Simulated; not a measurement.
# B30Bi2P32 at 2 levels of theory: results, times and hardware

The system is a supercell of composition B30Bi2P32. A run at the HSE06 level (64 atoms, 1×1×1 shifted k mesh) took 2.4 min, on 8 threads of an Arm Neoverse V1. Every run below took under five minutes.

Cell: 64 atoms, edges of 9.040 Å, angles of 90°, 11.54 Å³ per atom. Single points with forces, populations and analysis of states, computed with an electronic-structure code. Settings: a 1×1×1 shifted k mesh; no spin polarisation; symmetry off. Each one ran with 8 threads of an Arm Neoverse V1.
- r²SCAN (plane waves to 500 eV with PAW): 29 s; gap 0.95 eV, largest force 0.265 eV/Å
- HSE06 (plane waves to 420 eV with PAW): 2.4 min; largest force 0.300 eV/Å

No cost ratio is given, since the runs differ in settings. At one k point in this cell, the results of HSE06 may be off.

The HSE06 run was launched with `dft run in.yaml --threads 8 --pin off --max-ram 13300MiB --runs-dir r --events-out ev --progress --plain`.

Each time is the wall time of a single run on a shared host, where other jobs can slow it. The program was a development build of December 2026, and later builds may differ in speed. Gaps lie between the cell's highest filled and lowest empty level on the k mesh. The results hold for the settings shown, and need not be converged.
